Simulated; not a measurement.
# What PBE and CCSD(T) cost for Na6Zr

Na6Zr has 7 atoms, and is taken here with a charge of +1 and with spin multiplicity 2. A run at the CCSD(T)/def2-SVP level (121 basis functions) needed 2.3 min, on 4 threads of an Intel Xeon 6975P-C (Granite Rapids), building on an earlier run.

Neighbour distances: Na–Zr 3.33 to 3.53 Å, Na–Na 3.35 to 3.62 Å. Single points, computed with an electronic-structure code. Settings: unrestricted; no search from other starts; core potential. Each run used 4 threads of an Intel Xeon 6975P-C (Granite Rapids).
- PBE-D4 (def2-TZVP, 232 functions; started from an earlier run): 25 s; energy −1019.93017 hartree
- r²SCAN-D4 (def2-TZVP, 232 functions; started from an earlier run): 56 s; energy −1020.43198 hartree
- PBE0-D4 (def2-TZVP, 232 functions): 38 s; energy −1019.98324 hartree
- CCSD(T) (def2-SVP, 121 functions; 6 frozen orbitals; started from an earlier run): 2.3 min; energy −1017.41112 hartree, correlation energy −0.30741 hartree

No ratio to PBE-D4/def2-TZVP is drawn for r²SCAN-D4/def2-TZVP, PBE0-D4/def2-TZVP or CCSD(T)/def2-SVP, because of different settings or a start from an earlier run. ⟨S²⟩ of the unrestricted determinant reaches 2.66, against 0.75 for a pure spin state.

The CCSD(T)/def2-SVP run was launched with `dft run in.yaml --threads 4 --pin off --events-out ev --progress --plain --max-ram 8704MiB`.

Each time is the wall time of a single run on a shared host, where other jobs can slow it. The program was a development build of December 2026, and later builds may differ in speed. The results hold for the settings shown, and need not be converged.
